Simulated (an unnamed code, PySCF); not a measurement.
# Al2H3O3Cl3 at 11 levels of theory: results, times and hardware

Al2H3O3Cl3 has 11 atoms, and is taken here as neutral and with spin multiplicity 1.

Neighbour distances: Al–Cl 2.09 to 2.34 Å, Al–Al 2.99 Å, Al–O 1.69 to 1.85 Å, O–H 0.96 to 0.97 Å. Single points, computed with the unnamed code. Settings: def2-TZVPP.

| Method | Energy (hartree) | Dipole (D) | Wall time | Hardware | Notes |
| --- | --- | --- | --- | --- | --- |
| LDA | −2085.40244 | 2.32 | 2.4 s | 8 threads, Arm Neoverse V1 | also forces |
| PBE-D4 | −2092.49927 | 2.29 | 3.4 s | 8 threads, Arm Neoverse V1 | also forces |
| B97M-V | −2093.02908 | 2.31 | 13 s | 8 threads, Arm Neoverse V1 | also forces |
| r²SCAN-D4 | −2093.33223 | 2.35 | 6.9 s | 8 threads, Arm Neoverse V1 | also forces |
| B3LYP-D4 | −2093.67681 | 2.30 | 7.9 s | 8 threads, Arm Neoverse V1 | also forces |
| PBE0-D4 | −2092.65849 | 2.31 | 8.1 s | 8 threads, Arm Neoverse V1 | also forces |
| ωB97M-V | −2093.42264 | 2.31 | 17 s | 8 threads, Arm Neoverse V1 | also forces |
| B2PLYP | −2092.81603 | – | 9.0 s | 8 threads, Arm Neoverse V1 |  |
| MP2 | −2090.75616 | – | 6.0 s | 8 threads, Arm Neoverse V1 |  |
| CCSD(T) | −2090.86662 | – | 9.4 s | 1 × NVIDIA H100 + 2 threads, AMD EPYC 7R13 (Zen 3) |  |

With matching settings and hardware, r²SCAN-D4 took about 2.0 times as long as PBE-D4, and ωB97M-V about 4.9 times. No ratio to PBE-D4 is drawn for B2PLYP, MP2 or CCSD(T), since the runs differ in hardware or settings.

Neighbour distances: Al–Cl 2.09 to 2.34 Å, Al–Al 2.99 Å, Al–O 1.69 to 1.85 Å, O–H 0.96 to 0.97 Å. Single points, computed with PySCF 2.14.0. Settings: density fitting. Each one ran with 4 threads of an AMD EPYC 9R45 (Zen 5).

| Method | Basis | Energy (hartree) | Correlation energy (hartree) | HOMO–LUMO gap (eV) | Dipole (D) | Notes |
| --- | --- | --- | --- | --- | --- | --- |
| PBE-D4 | def2-TZVPP (345 functions) | −2092.49938 | – | 5.92 | 2.28 |  |
| r²SCAN-D4 | def2-TZVPP (345 functions) | −2093.33256 | – | 6.85 | 2.34 |  |
| ωB97M-V | def2-TZVPP (345 functions) | −2093.42273 | – | 12.22 | 2.30 |  |
| PBE-QIDH | def2-TZVPP (345 functions) | −2092.20617 | – | – | – | 28 frozen orbitals |
| MP2 | def2-TZVPP (345 functions) | −2090.75577 | −1.43988 | – | – | 28 frozen orbitals |
| CCSD(T) | def2-SVP (147 functions) | −2089.53902 | −1.15420 | – | – | 28 frozen orbitals |

The CCSD(T)/def2-SVP run was launched with `python input.py`.

Each time is the wall time of a single run on a shared host, where other jobs can slow it. Other jobs may have used the GPU too. The times of the unnamed code are those of a development build of December 2026. Unless noted, its times include a search for a lower state from other starts. Results belong to these settings; their convergence is not shown here.
